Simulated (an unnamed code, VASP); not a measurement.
# TbRh2Si2 at 2 levels of theory: results, times and hardware

The system is a crystal of composition TbRh2Si2. A run at the r²SCAN+U level (5 atoms, 6×6×6 k mesh) took 13 min in VASP, with 1 MPI rank on an Intel Xeon Platinum 8488C (Sapphire Rapids).

Cell: 5 atoms, space group I4/mmm, edges of 5.763 Å, angles of 138.8°, 138.8° and 59.7°, 16.45 Å³ per atom. Single point with forces, stress, DOS, Bader charges, populations and fields on a grid, run with the unnamed code. Settings: plane waves to 420 eV with PAW; a 6×6×6 k mesh; no spin polarisation; started from an earlier run; PBE. Result: no gap, pressure 1.9 GPa, largest force 0.047 eV/Å.

Another cell: 5 atoms, space group I4/mmm, edges of 3.994, 3.994 and 5.710 Å, angles of 69.5°, 69.5° and 90°, 15.83 Å³ per atom. Single point with forces and stress, run with VASP 6.6.1. Settings: plane waves to 800 eV with PAW (Rh_pv, Si, Tb); a 6×6×6 k mesh; no spin polarisation. r²SCAN+U (U = 3.25 eV on Rh, 2.48 eV on Tb) took 13 min with 1 MPI rank on an Intel Xeon Platinum 8488C (Sapphire Rapids). Result: no gap, pressure 6.1 GPa, largest force 0.413 eV/Å.

The time of r²SCAN+U includes a first step with PBE, which took 5.0 min.

Each step of the r²SCAN+U run was launched with `mpirun -np 1 vasp_std > vasp.out`.

Times are wall-clock times, each measured once on a host shared with other jobs, which makes it rough. Results belong to these settings; their convergence is not shown here.
